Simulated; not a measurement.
# Ba3Nb2ZnO9 at 4 levels of theory: results, times and hardware

The system is a crystal of composition Ba3Nb2ZnO9. A run at the HSE06 level (15 atoms, 6×6×2 k mesh) needed 3.0 min, on one NVIDIA H100 GPU and 2 threads of an AMD EPYC 7R13 (Zen 3). Every run below took under five minutes.

Cell: 15 atoms, space group P-3m1, edges of 5.788, 5.788 and 7.110 Å, angles of 90°, 90° and 120°, 13.75 Å³ per atom. Single points with forces, stress and bands on a path, computed with an electronic-structure code. Settings: no spin polarisation. Each run used one NVIDIA H100 GPU and 2 threads of an AMD EPYC 7R13 (Zen 3).
- PBE (plane waves to 420 eV with PAW; 6×6×4 mesh; also fields on a grid): 9.3 s; gap 2.96 eV, pressure 3.3 GPa, largest force 0.133 eV/Å
- r²SCAN (plane waves to 500 eV with PAW; 6×6×4 mesh): 8.2 s; gap 3.36 eV, pressure 0.0 GPa, largest force 0.005 eV/Å
- HSE06 (plane waves to 420 eV with PAW; 6×6×2 mesh): 3.0 min; gap 4.35 eV, pressure −1.8 GPa, largest force 0.466 eV/Å
- PBE0 (plane waves to 420 eV with PAW; 6×6×2 mesh): 4.0 min; gap 5.11 eV, pressure −1.8 GPa, largest force 0.462 eV/Å

No ratio to PBE is drawn for r²SCAN, HSE06 or PBE0, since the runs differ in settings.

Starting cell: 15 atoms, space group P-3m1, edges of 5.831, 5.831 and 7.164 Å, angles of 90°, 90° and 120°, 14.06 Å³ per atom. Relaxation of cell and atoms, run with an electronic-structure code. Settings: plane waves to 500 eV with PAW; a 6×6×4 k mesh; no spin polarisation. r²SCAN took 21 s on one NVIDIA H100 GPU and 2 threads of an AMD EPYC 7R13 (Zen 3). Result: relaxed volume 13.75 Å³/atom, gap 3.36 eV.

Each time is the wall time of a single run on a host shared with other jobs, which makes it rough. Other jobs may have used the GPU too. The program was a development build of December 2026, and later builds may differ in speed. Gaps are read on the k mesh, which can miss the band edges. Results belong to these settings; their convergence is not shown here.
